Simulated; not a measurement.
How long does HSE06 take for Si47C48O?

The system is a supercell of composition Si47C48O with a charge of +1 per cell. A run at the HSE06 level (96 atoms, 1×1×1 shifted k mesh) needed 31 s, on one NVIDIA GB200 GPU and 8 threads of an Arm Neoverse V2. Every run below took under a minute.

Cell: 96 atoms, edges of 9.234, 10.663 and 10.076 Å, angles of 90°, 10.33 Å³ per atom. Single point with forces, populations and analysis of states, computed with an electronic-structure code. Settings: plane waves to 420 eV with PAW; a 1×1×1 shifted k mesh; spin-polarised; symmetry off. HSE06 took 31 s on one NVIDIA GB200 GPU and 8 threads of an Arm Neoverse V2. Result: gap 1.21 eV, largest force 0.442 eV/Å, net moment 1.00 μB.

At one k point in this cell, the results of HSE06 may be off.

Starting cell: 96 atoms, edges of 9.234, 10.663 and 10.076 Å, angles of 90°, 10.33 Å³ per atom. Its atoms' positions may differ from those above. Relaxation of the atoms, run with an electronic-structure code. Further output: populations. Settings: plane waves to 420 eV with PAW; a 1×1×1 shifted k mesh; spin-polarised; symmetry off. PBEsol took 10 s on one NVIDIA GB200 GPU and 8 threads of an Arm Neoverse V2. Result: gap 0.43 eV, net moment 1.00 μB.

The HSE06 run was launched with:
    dft run in.yaml --threads 8 --pin off --max-ram 118750MiB --runs-dir r --events-out ev --progress --plain --backend cuda --devices 0, --max-vram 170GiB

Each time is the wall time of a single run on a host shared with other jobs, which makes it rough. Other jobs may have used the GPU too. The program was a development build of December 2026, and later builds may differ in speed. With spin, its times can include a search for a lower state. Gaps lie between the cell's highest filled and lowest empty level on the k mesh. Results belong to these settings; their convergence is not shown here.
